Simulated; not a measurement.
# How long does CCSD(T) take for GeH3SeF?

GeH3SeF (SMILES [F][GeH2][SeH]) has 6 atoms, and is taken here as neutral and with spin multiplicity 1. A run at the CCSD(T)/def2-TZVP level (145 basis functions) took 33 s, on 2 threads of an Arm Neoverse V2. Every run below took under a minute.

Neighbour distances: Ge–Se 2.33 Å, Ge–F 1.74 Å, Se–H 1.47 Å, Ge–H 1.53 Å. Single points, run with an electronic-structure code. Hardware for each run: 2 threads of an Arm Neoverse V2.

| Method | Basis | Energy (hartree) | Correlation energy (hartree) | HOMO–LUMO gap (eV) | Dipole (D) | Wall time | Notes |
| --- | --- | --- | --- | --- | --- | --- | --- |
| PBE0 | def2-TZVPD (178 functions) | −4579.66651 | – | 6.84 | 1.92 | 4.5 s | also forces |
| CCSD(T) | def2-TZVP (145 functions) | −4577.31735 | −0.81260 | – | – | 33 s | 19 frozen orbitals |

No cost ratio is given, since the runs differ in settings.

Another geometry was used too. Neighbour distances: Ge–Se 2.32 Å, Ge–F 1.76 Å, Se–H 1.44 Å, Ge–H 1.51 Å. Single point, computed with an electronic-structure code. Settings: def2-SVP (93 functions); no search from other starts. r²SCAN-D4 took 1.4 s on 2 threads of an Arm Neoverse V2. Result: energy −4579.56432 hartree.

The CCSD(T)/def2-TZVP run was launched with `dft run input.yaml --threads 2 --pin off --max-ram 4350MiB --events-out events.jsonl --progress --plain --runs-dir runs`.

Times are wall-clock times, each measured once on a host shared with other jobs, which makes it rough. The program was a development build of December 2026, and later builds may differ in speed. Unless noted, its times include a search for a lower state from other starts. Results belong to these settings; their convergence is not shown here.
